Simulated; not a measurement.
# The cost of calculations on RbHS

The system is a crystal of composition RbHS. A run at the HSE06 level (6 atoms, 4×4×2 k mesh) finished in 45 s, on 4 threads of an Arm Neoverse V1. Every run below took under five minutes.

Cell: 6 atoms, space group P2_1/m, edges of 4.590, 5.138 and 6.899 Å, angles of 90°, 101.3° and 90°, 26.59 Å³ per atom. Single points with forces, stress and bands on a path, computed with an electronic-structure code. Settings: no spin polarisation. Hardware for each run: 4 threads of an Arm Neoverse V1.

| Method | Basis | k mesh | Gap (eV) | Pressure (GPa) | Largest force (eV/Å) | Wall time | Notes |
| --- | --- | --- | --- | --- | --- | --- | --- |
| PBE | PAW, 420 eV | 6×6×4 | 3.15 | 0.7 | 0.253 | 5.3 s | also fields on a grid |
| r²SCAN | PAW, 500 eV | 6×6×4 | 3.67 | 0.0 | 0.002 | 7.8 s |  |
| HF | PAW, 420 eV | 4×4×2 | 10.55 | 1.7 | 0.493 | 62 s | also fields on a grid |
| HSE06 | PAW, 420 eV | 4×4×2 | 4.24 | 0.3 | 0.031 | 45 s |  |
| PBE0 | PAW, 420 eV | 4×4×2 | 4.96 | 0.3 | 0.034 | 45 s |  |

No ratio to PBE is drawn for r²SCAN, HSE06 or PBE0, since the runs differ in settings.

Starting cell: 6 atoms, space group P2_1/m, edges of 4.657, 5.202 and 6.998 Å, angles of 90°, 101.1° and 90°, 27.73 Å³ per atom. Relaxations of cell and atoms, run with an electronic-structure code. Settings: a 6×4×4 k mesh; no spin polarisation. Each one ran with 4 threads of an Arm Neoverse V1.

| Method | Basis | Relaxed volume (Å³/atom) | Gap (eV) | Wall time |
| --- | --- | --- | --- | --- |
| LDA | PAW, 420 eV | 23.58 | 2.97 | 20 s |
| r²SCAN | PAW, 500 eV | 26.59 | 3.67 | 30 s |

No cost ratio is given, since the runs differ in settings.

The HSE06 run was launched with `dft run input.yaml --threads 4 --pin off --max-ram 5529MiB --backend cpu --events-out ev --progress --plain --runs-dir out`.

Times are wall-clock times, each measured once on a shared host, where other jobs can slow it. The program was a development build of December 2026, and later builds may differ in speed. Gaps are read on the k mesh, which can miss the band edges. Results belong to these settings; their convergence is not shown here.
